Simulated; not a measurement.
# C2H5GaGe: results and run times by method

C2H5GaGe has 9 atoms, and is taken here as neutral and with spin multiplicity 1. A run at the CCSD(T)/def2-SVP level (117 basis functions) took 23 s, on 2 threads of an Intel Xeon Platinum 8375C (Ice Lake).

Neighbour distances include: Ga–Ge 2.80 Å, Ge–C 2.05 Å, C–C 1.35 Å, Ge–H 1.67 Å. Single points, computed with an electronic-structure code. Each run used 2 threads of an Intel Xeon Platinum 8375C (Ice Lake).

| Method | Basis | Energy (hartree) | Correlation energy (hartree) | HOMO–LUMO gap (eV) | Dipole (D) | Wall time | Notes |
| --- | --- | --- | --- | --- | --- | --- | --- |
| PBE0 | def2-TZVPD (227 functions) | −4080.44930 | – | 4.40 | 1.89 | 14 s | also forces |
| MP2 | def2-TZVPP (228 functions) | −4078.03437 | −0.79936 | – | – | 12 s | 20 frozen orbitals |
| CCSD(T) | def2-SVP (117 functions) | −4077.38874 | −0.75599 | – | – | 23 s | 20 frozen orbitals |

No ratio to PBE0/def2-TZVPD is drawn for MP2/def2-TZVPP or CCSD(T)/def2-SVP, since the runs differ in settings.

The CCSD(T)/def2-SVP run was launched with `dft run input.yaml --threads 2 --pin off --max-ram 4350MiB --events-out events.jsonl --progress --plain --runs-dir runs`.

Times are wall-clock times, each measured once on a host shared with other jobs, which makes it rough. The program was a development build of December 2026, and later builds may differ in speed. Unless noted, its times include a search for a lower state from other starts. Results belong to these settings; their convergence is not shown here.
